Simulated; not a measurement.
# Timings for Si3NH4: r²SCAN, CCSD(T) and more

Si3NH4 (SMILES N1[Si]=[SiH][SiH2]1) has 8 atoms, and is taken here as neutral and with spin multiplicity 2. A run at the CCSD(T)/def2-SVP level (88 basis functions) needed 5.4 s, on 2 threads of an Intel Xeon 6975P-C (Granite Rapids).

Neighbour distances: Si–Si 2.34 to 2.44 Å, Si–N 1.75 to 1.79 Å, Si–H 1.50 Å, N–H 1.02 Å. Single points, computed with an electronic-structure code. Settings: unrestricted. Each one ran with 2 threads of an Intel Xeon 6975P-C (Granite Rapids).

| Method | Basis | Energy (hartree) | Correlation energy (hartree) | Wall time | Notes |
| --- | --- | --- | --- | --- | --- |
| MP2 | def2-TZVPP (213 functions) | −924.11764 | −0.51861 | 6.9 s | 16 frozen orbitals |
| CCSD(T) | def2-SVP (88 functions) | −923.71230 | −0.48769 | 5.4 s | 16 frozen orbitals |

No ratio is drawn from the two times, since the runs differ in settings. ⟨S²⟩ of the unrestricted determinant reaches 0.94, against 0.75 for a pure spin state.

Another geometry was used too. Neighbour distances: Si–Si 2.29 to 2.30 Å, Si–N 1.76 Å, Si–H 1.47 to 1.49 Å, N–H 1.01 Å. Single point, computed with an electronic-structure code. Settings: def2-SVP (88 functions); unrestricted; no search from other starts. r²SCAN-D4 took 1.6 s on 2 threads of an Intel Xeon 6975P-C (Granite Rapids). Result: energy −925.16282 hartree.

The CCSD(T)/def2-SVP run was launched with `dft run input.yaml --threads 2 --pin off --max-ram 4350MiB --events-out events.jsonl --progress --plain --runs-dir runs`.

Each time is the wall time of a single run on a shared host, where other jobs can slow it. The program was a development build of December 2026, and later builds may differ in speed. Unless noted, its times include a search for a lower state from other starts. Results belong to these settings; their convergence is not shown here.
